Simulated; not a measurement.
What PBE and PBE0 cost for C2H9GaTe

C2H9GaTe has 13 atoms, and is taken here with a charge of +1 and with spin multiplicity 2. A run at the PBE0-D4/def2-TZVP level (214 basis functions) took 17 s, on 2 threads of an AMD EPYC 7R13 (Zen 3). Every run below took under a minute.

Neighbour distances: Ga–Te 2.79 Å, C–Te 2.17 Å, Ga–H 1.59 to 1.60 Å, C–H 1.11 Å. Single points, run with an electronic-structure code. Settings: def2-TZVP (214 functions); unrestricted; no search from other starts; core potential. Each run used 2 threads of an AMD EPYC 7R13 (Zen 3).

Method   Energy (hartree)  Wall time  Notes
PBE-D4   −2273.78009       7.5 s      started from an earlier run
B97M-V   −2273.81909       27 s       started from an earlier run
PBE0-D4  −2273.84884       17 s

No ratio to PBE-D4 is drawn for B97M-V or PBE0-D4, because of different settings or a start from an earlier run.

The PBE0-D4 run was launched with:
    dft run in.yaml --threads 2 --pin off --events-out ev --progress --plain --max-ram 32768MiB --backend cpu

Times are wall-clock times, each measured once on a host shared with other jobs, which makes it rough. The program was a development build of December 2026, and later builds may differ in speed. Results belong to these settings; their convergence is not shown here.
